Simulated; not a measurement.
# MgGaH3: results and run times by method

MgGaH3 has 5 atoms, and is taken here as neutral and with spin multiplicity 1. A run at the CCSD(T)/def2-TZVPP level (122 basis functions) finished in 12 s, on 2 threads of an Arm Neoverse V1.

Neighbour distances: Mg–Ga 2.88 Å, Ga–H 1.57 Å. Single points, run with an electronic-structure code. Settings: def2-TZVPP (122 functions). Each one ran with 2 threads of an Arm Neoverse V1.

| Method | Energy (hartree) | Correlation energy (hartree) | HOMO–LUMO gap (eV) | Wall time | Notes |
| --- | --- | --- | --- | --- | --- |
| PBE-D4 | −2126.27897 | – | – | 1.1 s |  |
| r²SCAN-D4 | −2126.65431 | – | – | 2.4 s |  |
| B3LYP-D4 | −2126.78475 | – | – | 1.4 s |  |
| PBE0-D4 | −2126.33746 | – | 3.94 | 1.3 s |  |
| ωB97M-V | −2126.57038 | – | – | 4.9 s |  |
| CCSD(T) | −2125.04551 | −0.48121 | – | 12 s | 10 frozen orbitals |

With matching settings and hardware, r²SCAN-D4 took about 2.3 times as long as PBE-D4, ωB97M-V about 4.6 times and CCSD(T) about 11 times.

The CCSD(T) run was launched with `dft run in.yaml --threads 2 --pin off --events-out ev --progress --plain --max-ram 4352MiB`.

Times are wall-clock times, each measured once on a host shared with other jobs, which makes it rough. The program was a development build of December 2026, and later builds may differ in speed. Unless noted, its times include a search for a lower state from other starts. Results belong to these settings; their convergence is not shown here.
